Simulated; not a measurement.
# How long does CCSDT(Q) take for CHAlP?

CHAlP has 4 atoms, and is taken here with a charge of +1 and with spin multiplicity 1. A run at the CCSDT(Q)/cc-pVDZ level (55 basis functions) needed 8.5 s, on 1 thread of an AMD EPYC 9R45 (Zen 5). Every run below took under a minute.

Neighbour distances: C–P 1.63 Å, Al–C 1.97 Å, P–H 1.44 Å. Single points, computed with an electronic-structure code. Settings: cc-pVDZ (55 functions). Each one ran with 1 thread of an AMD EPYC 9R45 (Zen 5).

| Method | Energy (hartree) | Correlation energy (hartree) | Wall time | Notes |
| --- | --- | --- | --- | --- |
| BLYP | −622.08445 | – | 4.3 s | unrestricted |
| PBE | −621.73938 | – | 4.1 s | unrestricted |
| r²SCAN | −622.00030 | – | 8.0 s | unrestricted; also forces |
| HF | −620.74172 | – | 2.8 s | unrestricted |
| B3LYP | −622.11863 | – | 3.5 s | unrestricted |
| r²SCANh | −621.99219 | – | 12 s | unrestricted |
| ωB97M-V | −622.02972 | – | 15 s | unrestricted; also forces |
| B2PLYP | −621.78978 | – | 7.0 s | 11 frozen orbitals; unrestricted |
| MP2 | −620.97784 | −0.25859 | 0.30 s | 11 frozen orbitals; unrestricted; no search from other starts |
| RPA@PBE | −621.17836 | −0.48299 | 6.0 s | 11 frozen orbitals; unrestricted |
| MRCISD+Q(8,8) | −621.04200 | – | 13 s | frozen core |
| CCSD(T) | −621.04118 | −0.32192 | 2.0 s | 11 frozen orbitals; also forces |
| CCSDT(Q) | −621.04477 | −0.32552 | 8.5 s | 11 frozen orbitals |

With matching settings and hardware, CCSDT(Q) took about 0.68 times as long as MRCISD+Q(8,8). A ratio under one can come from fewer iterations or a quieter host. No ratio to MRCISD+Q(8,8) is drawn for CCSD(T), since the runs differ in settings. ⟨S²⟩ of the unrestricted determinant reaches 1.29, against 0.00 for a pure spin state. CCSDT(Q) lies 3.59 millihartree below CCSD(T). The T1 diagnostic reaches 0.052, so coupled cluster is less dependable here than usual.

The CCSDT(Q) run was launched with `dft run in.yaml --threads 1 --pin off --events-out ev --progress --plain --max-ram 2393MiB`.

Times are wall-clock times, each measured once on a host shared with other jobs, which makes it rough. The program was a development build of December 2026, and later builds may differ in speed. Unless noted, its times include a search for a lower state from other starts. The results hold for the settings shown, and need not be converged.
